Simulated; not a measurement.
# The cost of calculations on BSi2H6Cl

BSi2H6Cl (SMILES B[SiH]([SiH3])Cl) has 10 atoms, and is taken here as neutral and with spin multiplicity 3, which need not be its ground state. A run at the PBE0/def2-TZVPD level (223 basis functions) took 12 s, on 2 threads of an Intel Xeon Platinum 8259CL (Cascade Lake). Every run below took under a minute.

Neighbour distances include: Si–Cl 2.10 Å, Si–Si 2.37 Å, B–Si 1.99 Å, Si–H 1.50 to 1.51 Å. Single point, computed with an electronic-structure code. Settings: def2-TZVPD (223 functions); unrestricted. PBE0 took 12 s on 2 threads of an Intel Xeon Platinum 8259CL (Cascade Lake). Result: energy −1067.13936 hartree.

Another geometry was used too. Neighbour distances include: Si–Cl 2.07 Å, Si–Si 2.35 Å, B–Si 1.94 Å, Si–H 1.46 to 1.48 Å. Single point, computed with an electronic-structure code. Settings: def2-SVP (98 functions); unrestricted; no search from other starts. r²SCAN-D4 took 3.0 s on 2 threads of an Intel Xeon Platinum 8259CL (Cascade Lake). Result: energy −1067.08162 hartree.

The PBE0/def2-TZVPD run was launched with `dft run input.yaml --threads 2 --pin off --max-ram 4350MiB --events-out events.jsonl --progress --plain --runs-dir runs`.

Times are wall-clock times, each measured once on a host shared with other jobs, which makes it rough. The times of the program are those of a development build of December 2026. Unless noted, its times include a search for a lower state from other starts. The results hold for the settings shown, and need not be converged.
